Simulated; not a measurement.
# SiH at 14 levels of theory: results, times and hardware

SiH has 2 atoms, and is taken here as neutral and with spin multiplicity 6, which need not be its ground state. A run at the full CI/cc-pVTZ level (48 basis functions) finished in 23 s, on 1 thread of an Arm Neoverse V1.

Neighbour distances: Si–H 1.50 Å. Single points, computed with an electronic-structure code.

| Method | Basis | Energy (hartree) | Correlation energy (hartree) | Dipole (D) | Wall time | Hardware | Notes |
| --- | --- | --- | --- | --- | --- | --- | --- |
| PBE | cc-pVQZ (89 functions) | −289.41355 | – | – | 5.5 s | 1 × NVIDIA H100 + 2 threads, AMD EPYC 7R13 (Zen 3) | unrestricted |
| r²SCAN | cc-pVQZ (89 functions) | −289.55347 | – | 1.64 | 2.9 s | 1 × NVIDIA H100 + 2 threads, AMD EPYC 7R13 (Zen 3) | unrestricted; also forces |
| HF | cc-pVQZ (89 functions) | −289.08847 | – | – | 0.33 s | 1 thread, AMD EPYC 7R13 (Zen 3) | unrestricted |
| B3LYP | cc-pVQZ (89 functions) | −289.56760 | – | – | 2.7 s | 1 × NVIDIA H100 + 2 threads, AMD EPYC 7R13 (Zen 3) | unrestricted |
| PBE0 | cc-pVQZ (89 functions) | −289.44610 | – | 1.71 | 3.4 s | 1 × NVIDIA H100 + 2 threads, AMD EPYC 7R13 (Zen 3) | unrestricted; also forces |
| ωB97M-V | cc-pVQZ (89 functions) | −289.51951 | – | 1.68 | 4.2 s | 1 × NVIDIA H100 + 2 threads, AMD EPYC 7R13 (Zen 3) | unrestricted; also forces |
| B2PLYP | cc-pVQZ (89 functions) | −289.43075 | – | – | 4.2 s | 1 × NVIDIA H100 + 2 threads, AMD EPYC 7R13 (Zen 3) | 5 frozen orbitals; unrestricted |
| MP2 | cc-pVTZ (48 functions) | −289.10845 | −0.02484 | – | 0.30 s | 1 thread, Arm Neoverse V1 | 5 frozen orbitals; unrestricted; also forces |
| RPA@PBE | cc-pVQZ (89 functions) | −289.20411 | −0.12430 | – | 7.5 s | 1 × NVIDIA H100 + 2 threads, AMD EPYC 7R13 (Zen 3) | 5 frozen orbitals; unrestricted |
| SC-NEVPT2(5,9) | aug-cc-pVDZ (36 functions) | −289.09705 | – | – | 3.0 s | 1 thread, Arm Neoverse V1 | frozen core; restricted open-shell |
| CCSD(T) | cc-pVQZ (89 functions) | −289.12524 | −0.03676 | – | 13 s | 1 thread, AMD EPYC 7R13 (Zen 3) | 5 frozen orbitals; unrestricted; also forces |
| CCSDT | def2-SVPD (32 functions) | −289.00994 | −0.02874 | – | 1.6 s | 1 thread, Arm Neoverse V1 | 5 frozen orbitals; restricted open-shell |
| CCSDT(Q) | cc-pVQZ (89 functions) | −289.12547 | −0.03699 | – | 5.5 s | 1 × NVIDIA H100 + 2 threads, AMD EPYC 7R13 (Zen 3) | 5 frozen orbitals; unrestricted |
| full CI | cc-pVTZ (48 functions) | −289.11841 | – | – | 23 s | 1 thread, Arm Neoverse V1 | 5 frozen orbitals; restricted open-shell |

No ratio to PBE/cc-pVQZ is drawn for the higher levels, because of different hardware or settings or searches for a lower state. CCSDT(Q)/cc-pVQZ lies 0.23 millihartree below CCSD(T)/cc-pVQZ.

The full CI/cc-pVTZ run was launched with `dft run in.yaml --threads 1 --pin off --events-out ev --progress --plain --max-ram 2393MiB`.

Each time is the wall time of a single run on a shared host, where other jobs can slow it. Other jobs may have used the GPU too. The times of the program are those of a development build of December 2026. Unless noted, its times include a search for a lower state from other starts. The results hold for the settings shown, and need not be converged.
